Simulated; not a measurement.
# What HF and r²SCAN cost for CH7MgNSi

CH7MgNSi (SMILES C[N+]([MgH2-])=[SiH2]) has 11 atoms, and is taken here as neutral and with spin multiplicity 1. A run at the r²SCAN-D4/def2-SVP level (99 basis functions) finished in 1.9 s, on 2 threads of an Arm Neoverse V1. Every run below took under ten seconds.

Neighbour distances include: Si–N 1.62 Å, Mg–N 2.32 Å, C–N 1.45 Å, Si–H 1.45 to 1.47 Å. Single points, computed with an electronic-structure code. Each run used 2 threads of an Arm Neoverse V1.

| Method | Basis | Energy (hartree) | Wall time | Notes |
| --- | --- | --- | --- | --- |
| r²SCAN-D4 | def2-SVP (99 functions) | −586.21731 | 1.9 s | no search from other starts |
| HF | STO-3G (35 functions) | −577.80751 | 0.14 s |  |

No cost ratio is given, since the runs differ in settings.

The r²SCAN-D4/def2-SVP run was launched with `dft run input.yaml --threads 2 --pin off --max-ram 4350MiB --events-out events.jsonl --progress --plain --runs-dir runs`.

Times are wall-clock times, each measured once on a host shared with other jobs, which makes it rough. The program was a development build of December 2026, and later builds may differ in speed. Unless noted, its times include a search for a lower state from other starts. Results belong to these settings; their convergence is not shown here.
